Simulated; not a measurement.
Sn2GeN2: results and run times by method

The system is a crystal of composition Sn2GeN2. A run at the r²SCAN level (10 atoms, 6×6×4 k mesh) took 87 s, on 1 thread of an Intel Xeon Platinum 8259CL (Cascade Lake). Every run below took under ten minutes.

Cell: 10 atoms, space group Cmmm, edges of 5.530, 5.530 and 8.889 Å, angles of 90°, 90° and 107.7°, 25.89 Å³ per atom. Single points with forces and stress, run with an electronic-structure code. Settings: a 6×6×4 k mesh; no spin polarisation. Hardware for each run: 1 thread of an Intel Xeon Platinum 8259CL (Cascade Lake).

Method  Basis        Gap (eV)  Pressure (GPa)  Largest force (eV/Å)  Wall time  Notes
PBE     PAW, 420 eV  none      0.0             0.006                 5.7 min    also bands on a path, DOS, Bader charges, populations and fields on a grid
r²SCAN  PAW, 500 eV  none      −1.7            1.301                 87 s

No ratio is drawn from the two times, since the runs differ in settings.

The r²SCAN run was launched with:
    dft run input.yaml --threads 1 --pin off --max-ram 2560MiB --backend cpu --events-out ev --progress --plain --runs-dir out

Each time is the wall time of a single run on a host shared with other jobs, which makes it rough. The program was a development build of December 2026, and later builds may differ in speed. The results hold for the settings shown, and need not be converged.
